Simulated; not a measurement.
# What PBE and CCSD(T) cost for Be8

Be8 has 8 atoms, and is taken here with a charge of +1 and with spin multiplicity 4, which need not be its ground state. A run at the CCSD(T)/def2-TZVPP level (152 basis functions) needed 2.4 min, on 4 threads of an Arm Neoverse V1, building on an earlier run. Every run below took under five minutes.

Neighbour distances: Be–Be 1.98 to 2.29 Å. Single points, run with an electronic-structure code. Settings: unrestricted; no search from other starts. Each run used 4 threads of an Arm Neoverse V1.

| Method | Basis | Energy (hartree) | Correlation energy (hartree) | Wall time | Notes |
| --- | --- | --- | --- | --- | --- |
| LDA | def2-TZVP (152 functions) | −115.91188 | – | 1.3 s | started from an earlier run |
| PBE | def2-TZVP (152 functions) | −117.30610 | – | 2.7 s | started from an earlier run |
| B97M-V | def2-TZVP (152 functions) | −117.74819 | – | 9.0 s | started from an earlier run |
| r²SCAN | def2-TZVP (152 functions) | −117.47513 | – | 6.0 s | started from an earlier run |
| HF | STO-3G (40 functions) | −115.07674 | – | 0.25 s |  |
| BHLYP | def2-TZVP (152 functions) | −117.45253 | – | 7.5 s | started from an earlier run |
| PBE0 | def2-TZVP (152 functions) | −117.34058 | – | 3.4 s | started from an earlier run |
| B2PLYP | def2-TZVP (152 functions) | −117.41516 | – | 5.5 s | no frozen orbitals; started from an earlier run |
| MP2 | def2-TZVP (152 functions) | −117.17401 | −0.54854 | 1.9 s | no frozen orbitals; started from an earlier run |
| RPA@PBE | def2-TZVP (152 functions) | −117.66514 | −1.08548 | 4.2 s | no frozen orbitals; started from an earlier run |
| CCSD(T) | def2-TZVPP (152 functions) | −117.27032 | −0.64485 | 2.4 min | no frozen orbitals; started from an earlier run |

No ratio to PBE/def2-TZVP is drawn for the higher levels, because of different settings or a start from an earlier run. ⟨S²⟩ of the unrestricted determinant reaches 4.34, against 3.75 for a pure spin state. The T1 diagnostic reaches 0.052, so coupled cluster is less dependable here than usual.

The CCSD(T)/def2-TZVPP run was launched with `dft run in.yaml --threads 4 --pin off --events-out ev --progress --plain --max-ram 3916MiB`.

Times are wall-clock times, each measured once on a host shared with other jobs, which makes it rough. The program was a development build of December 2026, and later builds may differ in speed. The results hold for the settings shown, and need not be converged.
